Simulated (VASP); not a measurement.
# Timings for Si20H9Cl3: PBEsol and r²SCAN

The system is a slab of composition Si20H9Cl3. A run at the r²SCAN level (32 atoms, 2×2×1 k mesh) needed 31 min in VASP, with 1 MPI rank on an AMD EPYC (Zen 5).

Cell: 32 atoms, edges of 7.679, 7.679 and 20.220 Å, angles of 90°. Single point with forces and stress, run with VASP 6.6.1. Settings: plane waves to 400 eV with PAW (Cl, H, Si); a 2×2×1 k mesh; no spin polarisation. PBEsol took 8.0 min with 1 MPI rank on an Intel Xeon (Emerald Rapids). Result: gap 0.68 eV, largest force 0.489 eV/Å.

Cell: 32 atoms, edges of 7.679, 7.679 and 20.220 Å, angles of 90°. Its atoms' positions may differ from those above. Single point with forces, stress and fields on a grid, computed with VASP 6.6.1. Settings: plane waves to 440 eV with PAW (Cl, H, Si); a 2×2×1 k mesh; no spin polarisation. r²SCAN took 31 min with 1 MPI rank on an AMD EPYC (Zen 5). Result: gap 1.48 eV, largest force 0.836 eV/Å.

The forces show that the atoms are well away from equilibrium. The time of r²SCAN includes a first step with PBE, which took 10 min.

Each step of the r²SCAN run was launched with `mpirun -np 1 vasp_std > vasp.out`.

Times are wall-clock times, each measured once on a shared host, where other jobs can slow it. Gaps lie between the cell's highest filled and lowest empty level on the k mesh. Results belong to these settings; their convergence is not shown here.
